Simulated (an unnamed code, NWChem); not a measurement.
# What PBE0 cost for C4H8OSi

C4H8OSi (SMILES C#C[SiH](C)OC) has 14 atoms, and is taken here as neutral and with spin multiplicity 1. A run at the PBE0/def2-SVP level (128 basis functions) needed 46 s in NWChem, on 1 thread of an Intel Xeon Platinum 8488C (Sapphire Rapids).

Neighbour distances include: Si–O 1.64 Å, Si–C 1.84 to 1.85 Å, C–O 1.41 Å, C–C 1.21 Å. Single points with forces, run with NWChem 7.3.0.
- HF (def2-SVP, 128 functions): 37 s on 1 thread of an Intel Xeon Platinum 8488C (Sapphire Rapids); energy −519.65231 hartree, HOMO–LUMO gap 14.76 eV, dipole 1.04 D
- B3LYP (6-31G*, 110 functions; Cartesian functions): 31 s on 1 thread of an AMD EPYC 9R45 (Zen 5); energy −521.93866 hartree, HOMO–LUMO gap 7.66 eV, dipole 0.75 D
- PBE0 (def2-SVP, 128 functions): 46 s on 1 thread of an Intel Xeon Platinum 8488C (Sapphire Rapids); energy −521.27001 hartree, HOMO–LUMO gap 8.09 eV, dipole 0.71 D

No ratio to HF/def2-SVP is drawn for B3LYP/6-31G* or PBE0/def2-SVP, since the runs differ in hardware or settings.

Another geometry was used too. Neighbour distances include: Si–O 1.63 Å, Si–C 1.86 to 1.89 Å, C–O 1.39 Å, C–C 1.20 Å. Single point, run with the unnamed code. Settings: def2-SVP (128 functions); no search from other starts. r²SCAN-D4 result: energy −521.50210 hartree.

The PBE0/def2-SVP run was launched with `nwchem nw.nw > nw.out`.

Each time is the wall time of a single run on a shared host, where other jobs can slow it. The results hold for the settings shown, and need not be converged.
